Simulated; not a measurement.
# What PBE and PBE0 cost for C13H12IO

C13H12IO (SMILES COc1ccc([I+]c2ccccc2)cc1) has 27 atoms, and is taken here with a charge of +1 and with spin multiplicity 3, which need not be its ground state. A run at the PBE0-D4/def2-SVP level (282 basis functions) finished in 23 s, on 6 threads of an Intel Xeon Platinum 8488C (Sapphire Rapids). Every run below took under a minute.

Neighbour distances: C–I 2.12 to 2.15 Å, C–O 1.34 to 1.43 Å, C–C 1.39 to 1.42 Å, C–H 1.10 to 1.11 Å. Single points, computed with an electronic-structure code. Settings: def2-SVP (282 functions); unrestricted; no search from other starts; core potential. Hardware for each run: 6 threads of an Intel Xeon Platinum 8488C (Sapphire Rapids).
- PBE-D4 (started from an earlier run): 7.0 s; energy −873.98976 hartree
- PBE0-D4: 23 s; energy −874.04299 hartree

No cost ratio is given, since the runs differ in settings.

The PBE0-D4 run was launched with `dft run in.yaml --threads 6 --pin off --events-out ev --progress --plain --max-ram 7833MiB`.

Times are wall-clock times, each measured once on a shared host, where other jobs can slow it. The program was a development build of December 2026, and later builds may differ in speed. The results hold for the settings shown, and need not be converged.
